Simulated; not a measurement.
# How long does r²SCAN take for C5H5FS2?

C5H5FS2 (SMILES FCC1=CC(=S)CS1) has 13 atoms, and is taken here as neutral and with spin multiplicity 1. A run at the r²SCAN-D4/def2-SVP level (145 basis functions) finished in 2.3 s, on 4 threads of an Arm Neoverse V1. Every run below took under ten seconds.

Neighbour distances: C–S 1.64 to 1.82 Å, C–F 1.37 Å, C–C 1.35 to 1.50 Å, C–H 1.08 to 1.10 Å. Single points, run with an electronic-structure code. Each run used 4 threads of an Arm Neoverse V1.
- r²SCAN-D4 (def2-SVP, 145 functions; no search from other starts): 2.3 s; energy −1089.06793 hartree
- HF (STO-3G, 53 functions): 0.24 s; energy −1074.27704 hartree

No ratio is drawn from the two times, since the runs differ in settings.

The r²SCAN-D4/def2-SVP run was launched with `dft run input.yaml --threads 4 --pin off --max-ram 7830MiB --events-out events.jsonl --progress --plain --runs-dir runs`.

Times are wall-clock times, each measured once on a host shared with other jobs, which makes it rough. The program was a development build of December 2026, and later builds may differ in speed. Unless noted, its times include a search for a lower state from other starts. The results hold for the settings shown, and need not be converged.
